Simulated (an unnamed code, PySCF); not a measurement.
# C3H6O2S: results and run times by method

C3H6O2S (SMILES COC(=S)CO) has 12 atoms, and is taken here as neutral and with spin multiplicity 1. An NMR calculation at the ωB97X-D/6-31++G** level (148 basis functions) finished in PySCF.

Neighbour distances include: C–S 1.63 Å, C–O 1.32 to 1.42 Å, C–C 1.51 Å, O–H 0.97 Å. Single points, run with the unnamed code. Each one ran with 2 threads of an Intel Xeon Platinum 8259CL (Cascade Lake).
- r²SCAN-D4 (def2-SVP, 118 functions; no search from other starts): 2.8 s; energy −666.05270 hartree
- HF (STO-3G, 40 functions): 0.50 s; energy −656.51863 hartree

No cost ratio is given, since the runs differ in settings.

Another geometry was used too. Neighbour distances include: C–S 1.63 Å, C–O 1.33 to 1.41 Å, C–C 1.51 Å, O–H 0.96 Å. NMR calculation, computed with PySCF 2.14.0 (with in-house routines). Settings: 6-31++G** (148 functions); density fitting; ωB97X-D. Result: mean C shielding 81.3 ppm, mean H shielding 27.79 ppm, HOMO–LUMO gap 8.86 eV.

The r²SCAN-D4/def2-SVP run was launched with `dft run input.yaml --threads 2 --pin off --max-ram 4350MiB --events-out events.jsonl --progress --plain --runs-dir runs`.

Times are wall-clock times, each measured once on a shared host, where other jobs can slow it. The times of the unnamed code are those of a development build of December 2026. Unless noted, its times include a search for a lower state from other starts. Results belong to these settings; their convergence is not shown here.
